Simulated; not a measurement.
# How long does r²SCAN take for GdRh?

The system is a crystal of composition GdRh. A run at the r²SCAN level (2 atoms, 8×8×8 k mesh) took 13 s, on 1 thread of an AMD EPYC 9R45 (Zen 5). Every run below took under a minute.

Cell: 2 atoms, space group Pm-3m, edges of 3.435 Å, angles of 90°, 20.27 Å³ per atom. Single points, run with an electronic-structure code. Settings: no spin polarisation.
- PBE (plane waves to 600 eV with PAW; 15×15×15 mesh): 3.4 s on 2 threads of an Intel Xeon 6975P-C (Granite Rapids); no gap
- r²SCAN (plane waves to 500 eV with PAW; 8×8×8 mesh; also forces and stress): 13 s on 1 thread of an AMD EPYC 9R45 (Zen 5); no gap, pressure −0.7 GPa

No ratio is drawn from the two times, since the runs differ in hardware and settings.

The r²SCAN run was launched with `dft run input.yaml --threads 1 --pin off --max-ram 3072MiB --backend cpu --events-out ev --progress --plain --runs-dir out`.

Each time is the wall time of a single run on a shared host, where other jobs can slow it. The program was a development build of December 2026, and later builds may differ in speed. The results hold for the settings shown, and need not be converged.
